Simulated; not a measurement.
# What r²SCAN and CCSD(T) cost for C4H4BrNS

C4H4BrNS (SMILES Sc1c[nH]cc1Br) has 11 atoms, and is taken here as neutral and with spin multiplicity 1. A run at the CCSD(T)/def2-SVP level (140 basis functions) took 54 s, on 2 threads of an Arm Neoverse V2. Every run below took under a minute.

Neighbour distances include: C–Br 1.87 Å, C–S 1.76 Å, C–N 1.37 Å, C–C 1.38 to 1.43 Å. Single points, run with an electronic-structure code. Each one ran with 2 threads of an Arm Neoverse V2.
- MP2 (def2-TZVPP, 301 functions; 19 frozen orbitals): 16 s; energy −3179.54727 hartree, correlation energy −1.29334 hartree
- CCSD(T) (def2-SVP, 140 functions; 19 frozen orbitals): 54 s; energy −3178.69717 hartree, correlation energy −1.12800 hartree

No ratio is drawn from the two times, since the runs differ in settings.

Another geometry was used too. Neighbour distances include: C–Br 1.88 Å, C–S 1.76 Å, C–N 1.36 Å, C–C 1.37 to 1.41 Å. Single point, computed with an electronic-structure code. Settings: def2-SVP (140 functions); no search from other starts. r²SCAN-D4 took 3.6 s on 2 threads of an Arm Neoverse V2. Result: energy −3181.17500 hartree, HOMO–LUMO gap 4.67 eV.

The CCSD(T)/def2-SVP run was launched with `dft run input.yaml --threads 2 --pin off --max-ram 5220MiB --events-out events.jsonl --progress --plain --runs-dir runs`.

Times are wall-clock times, each measured once on a host shared with other jobs, which makes it rough. The program was a development build of December 2026, and later builds may differ in speed. Unless noted, its times include a search for a lower state from other starts. Results belong to these settings; their convergence is not shown here.
